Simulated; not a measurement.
# What r²SCAN and CCSD(T) cost for C2H5F3Si

C2H5F3Si (SMILES FCC[SiH](F)F) has 11 atoms, and is taken here as neutral and with spin multiplicity 1. A run at the CCSD(T)/def2-SVP level (113 basis functions) needed 8.1 s, on 2 threads of an Intel Xeon 6975P-C (Granite Rapids).

Neighbour distances include: Si–F 1.62 Å, Si–C 1.86 Å, C–F 1.38 Å, C–C 1.51 Å. Single points, computed with an electronic-structure code. Each run used 2 threads of an Intel Xeon 6975P-C (Granite Rapids).

| Method | Basis | Energy (hartree) | Correlation energy (hartree) | HOMO–LUMO gap (eV) | Dipole (D) | Wall time | Notes |
| --- | --- | --- | --- | --- | --- | --- | --- |
| PBE0 | def2-SVPD (173 functions) | −667.51504 | – | 9.60 | 2.52 | 3.3 s | also forces |
| MP2 | def2-TZVPP (267 functions) | −667.42812 | −1.20858 | – | – | 4.5 s | 10 frozen orbitals |
| CCSD(T) | def2-SVP (113 functions) | −666.62366 | −0.98761 | – | – | 8.1 s | 10 frozen orbitals |

No ratio to PBE0/def2-SVPD is drawn for MP2/def2-TZVPP or CCSD(T)/def2-SVP, since the runs differ in settings.

Another geometry was used too. Neighbour distances include: Si–F 1.60 Å, Si–C 1.89 Å, C–F 1.38 Å, C–C 1.52 Å. Single point, computed with an electronic-structure code. Settings: def2-SVP (113 functions); no search from other starts. r²SCAN-D4 took 1.1 s on 2 threads of an Intel Xeon 6975P-C (Granite Rapids). Result: energy −667.77736 hartree, HOMO–LUMO gap 8.28 eV.

The CCSD(T)/def2-SVP run was launched with `dft run input.yaml --threads 2 --pin off --max-ram 4350MiB --events-out events.jsonl --progress --plain --runs-dir runs`.

Times are wall-clock times, each measured once on a host shared with other jobs, which makes it rough. The times of the program are those of a development build of December 2026. Unless noted, its times include a search for a lower state from other starts. Results belong to these settings; their convergence is not shown here.
